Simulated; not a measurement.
# The cost of calculations on SnSiO4

The system is a crystal of composition SnSiO4. A run at the HSE06 level (12 atoms, 4×4×4 k mesh) finished in 62 s, on one NVIDIA H100 GPU and 2 threads of an AMD EPYC 7R13 (Zen 3). Every run below took under five minutes.

Cell: 12 atoms, space group P-42_1m, edges of 4.463, 4.463 and 5.912 Å, angles of 90°, 9.81 Å³ per atom. Single points with forces, stress and bands on a path, computed with an electronic-structure code. Settings: no spin polarisation. Hardware for each run: one NVIDIA H100 GPU and 2 threads of an AMD EPYC 7R13 (Zen 3).

| Method | Basis | k mesh | Gap (eV) | Pressure (GPa) | Largest force (eV/Å) | Wall time | Notes |
| --- | --- | --- | --- | --- | --- | --- | --- |
| PBE | PAW, 420 eV | 6×6×4 | 2.20 | 8.6 | 0.157 | 7.3 s |  |
| r²SCAN | PAW, 500 eV | 6×6×4 | 2.91 | 0.0 | 0.003 | 5.5 s | also fields on a grid |
| HSE06 | PAW, 420 eV | 4×4×4 | 4.04 | −1.7 | 0.095 | 62 s |  |
| PBE0 | PAW, 420 eV | 4×4×4 | 4.79 | −1.8 | 0.096 | 59 s |  |

No ratio to PBE is drawn for r²SCAN, HSE06 or PBE0, since the runs differ in settings.

Starting cell: 12 atoms, space group P-42_1m, edges of 4.525, 4.525 and 5.967 Å, angles of 90°, 10.18 Å³ per atom. Relaxations of cell and atoms, run with an electronic-structure code. Settings: a 6×6×4 k mesh; no spin polarisation. Hardware for each run: one NVIDIA H100 GPU and 2 threads of an AMD EPYC 7R13 (Zen 3).

| Method | Basis | Relaxed volume (Å³/atom) | Gap (eV) | Wall time | Notes |
| --- | --- | --- | --- | --- | --- |
| PBEsol | PAW, 420 eV | 9.89 | 2.02 | 34 s | also fields on a grid |
| r²SCAN | PAW, 500 eV | 9.81 | 2.91 | 16 s |  |

No ratio is drawn from the two times, since the runs differ in settings.

Each time is the wall time of a single run on a host shared with other jobs, which makes it rough. Other jobs may have used the GPU too. The program was a development build of December 2026, and later builds may differ in speed. Gaps are read on the k mesh, which can miss the band edges. The results hold for the settings shown, and need not be converged.
